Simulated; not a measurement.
Li4TiS4: results and run times by method

The system is a periodic cell of composition Li4TiS4. A run at the r²SCAN level (36 atoms, 4×4×3 k mesh) needed 3.0 min, on 1 thread of an Intel Xeon 6975P-C (Granite Rapids).

Cell: 36 atoms, space group P2_1/c, edges of 7.235, 7.226 and 13.045 Å, angles of 90°, 102.8° and 90°, 18.47 Å³ per atom. Single points with forces, stress, populations and field gradients, computed with an electronic-structure code. Settings: a 4×4×3 k mesh; no spin polarisation. Hardware for each run: 1 thread of an Intel Xeon 6975P-C (Granite Rapids).

Method  Basis        Gap (eV)  Pressure (GPa)  Largest force (eV/Å)  Wall time  Notes
PBE     PAW, 420 eV  1.93      −0.4            0.166                 99 s       also fields on a grid
r²SCAN  PAW, 500 eV  2.22      −0.8            0.331                 3.0 min

No cost ratio is given, since the runs differ in settings.

The r²SCAN run was launched with:
    dft run input.yaml --threads 1 --pin off --max-ram 2560MiB --backend cpu --events-out ev --progress --plain --runs-dir out

Each time is the wall time of a single run on a shared host, where other jobs can slow it. The program was a development build of December 2026, and later builds may differ in speed. Gaps are read on the k mesh, which can miss the band edges. The results hold for the settings shown, and need not be converged.
